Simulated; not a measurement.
# C3H6AlClF2: results and run times by method

C3H6AlClF2 (SMILES [CH3][AlH][CH](Cl)C(F)F) has 13 atoms, and is taken here as neutral and with spin multiplicity 1. A geometry optimisation at the PBE0/STO-3G level (49 basis functions) finished in 61 s, on 1 thread of an Arm Neoverse V2. Every run below took under five minutes.

Neighbour distances at the start include: C–Cl 1.73 Å, Al–C 1.93 to 1.98 Å, C–F 1.36 to 1.41 Å, C–C 1.55 Å. Geometry optimisations, run with an electronic-structure code. Settings: STO-3G (49 functions).
- PBE (unrestricted): 77 s on 1 thread of an Intel Xeon 6975P-C (Granite Rapids); energy −1007.36126 hartree, dipole 2.91 D
- PBE0 (no search from other starts): 61 s on 1 thread of an Arm Neoverse V2; energy −1007.53661 hartree, dipole 2.68 D

No cost ratio is given, since the runs differ in hardware and settings.

The PBE0 run was launched with `dft run input.yaml --threads 1 --pin off --max-ram 2048MiB --backend cpu --events-out ev --progress --plain --runs-dir out`.

Each time is the wall time of a single run on a shared host, where other jobs can slow it. The program was a development build of December 2026, and later builds may differ in speed. Unless noted, its times include a search for a lower state from other starts. Results belong to these settings; their convergence is not shown here.
